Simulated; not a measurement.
# The cost of calculations on GaSiH

GaSiH has 3 atoms, and is taken here as neutral and with spin multiplicity 1. A run at the CCSD(T)/def2-QZVPP level (189 basis functions) needed 28 s, on 1 thread of an Arm Neoverse V2.

Neighbour distances: Ga–Si 2.45 Å, Si–H 1.51 Å. Single points, run with an electronic-structure code. Settings: def2-QZVPP (189 functions). Hardware for each run: 1 thread of an Arm Neoverse V2.

| Method | Energy (hartree) | Correlation energy (hartree) | Wall time | Notes |
| --- | --- | --- | --- | --- |
| BLYP | −2215.00513 | – | 31 s | unrestricted |
| PBE | −2214.48471 | – | 29 s | unrestricted |
| B97M-V | −2214.46613 | – | 1.7 min | unrestricted |
| r²SCAN | −2214.87847 | – | 64 s | unrestricted |
| HF | −2212.74173 | – | 35 s | unrestricted |
| B3LYP | −2214.99350 | – | 30 s | unrestricted |
| PBE0 | −2214.53995 | – | 30 s | unrestricted |
| ωB97M-V | −2214.77855 | – | 63 s | unrestricted |
| B2PLYP | −2214.37786 | – | 32 s | 19 frozen orbitals; unrestricted |
| CCSD(T) | −2212.91057 | −0.20715 | 28 s | 19 frozen orbitals |

No ratio to PBE is drawn for the higher levels, because of different settings or searches for a lower state. ⟨S²⟩ of the unrestricted determinant reaches 1.03, against 0.00 for a pure spin state.

The CCSD(T) run was launched with `dft run in.yaml --threads 1 --pin off --events-out ev --progress --plain --max-ram 2393MiB`.

Times are wall-clock times, each measured once on a shared host, where other jobs can slow it. The program was a development build of December 2026, and later builds may differ in speed. Unless noted, its times include a search for a lower state from other starts. Results belong to these settings; their convergence is not shown here.
